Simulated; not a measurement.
How long does r²SCAN take for C4H6Be?

C4H6Be has 11 atoms, and is taken here as neutral and with spin multiplicity 1. A run at the r²SCAN-D4/def2-SVP level (95 basis functions) took 0.78 s, on 2 threads of an Intel Xeon 6975P-C (Granite Rapids). Every run below took under ten seconds.

Neighbour distances: C–C 1.32 to 1.53 Å, Be–C 1.67 to 1.97 Å, C–H 1.08 Å, Be–H 1.27 Å. Single points, computed with an electronic-structure code. Each one ran with 2 threads of an Intel Xeon 6975P-C (Granite Rapids).

Method     Basis                    Energy (hartree)  Wall time  Notes
r²SCAN-D4  def2-SVP (95 functions)  −170.43753        0.78 s     no search from other starts
HF         STO-3G (31 functions)    −167.42227        0.10 s

No cost ratio is given, since the runs differ in settings.

The r²SCAN-D4/def2-SVP run was launched with:
    dft run input.yaml --threads 2 --pin off --max-ram 4350MiB --events-out events.jsonl --progress --plain --runs-dir runs

Times are wall-clock times, each measured once on a host shared with other jobs, which makes it rough. The program was a development build of December 2026, and later builds may differ in speed. Unless noted, its times include a search for a lower state from other starts. Results belong to these settings; their convergence is not shown here.
